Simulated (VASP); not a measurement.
# What PBE and r²SCAN cost for ScAg3B2

The system is a crystal of composition ScAg3B2. A run at the r²SCAN level (6 atoms, 8×8×8 k mesh) took 11 min in VASP, with 1 MPI rank on an AMD EPYC (Zen 5).

Cell: 6 atoms, space group P4/mmm, edges of 4.634, 4.634 and 4.439 Å, angles of 90°, 15.89 Å³ per atom. Single points with forces and stress, computed with VASP 6.6.1. Settings: an 8×8×8 k mesh; no spin polarisation.
- PBE (plane waves to 500 eV with PAW (Ag, B, Sc_sv)): 2.6 min with 1 MPI rank on an Intel Xeon; no gap, pressure 0.1 GPa
- r²SCAN (plane waves to 550 eV with PAW (Ag, B, Sc_sv); also fields on a grid): 11 min with 1 MPI rank on an AMD EPYC (Zen 5); no gap, pressure −1.0 GPa

No ratio is drawn from the two times, since the runs differ in hardware and settings. The time of r²SCAN includes a first step with PBE, which took 2.5 min.

Each step of the r²SCAN run was launched with `mpirun -np 1 vasp_std > vasp.out`.

Times are wall-clock times, each measured once on a shared host, where other jobs can slow it. The results hold for the settings shown, and need not be converged.
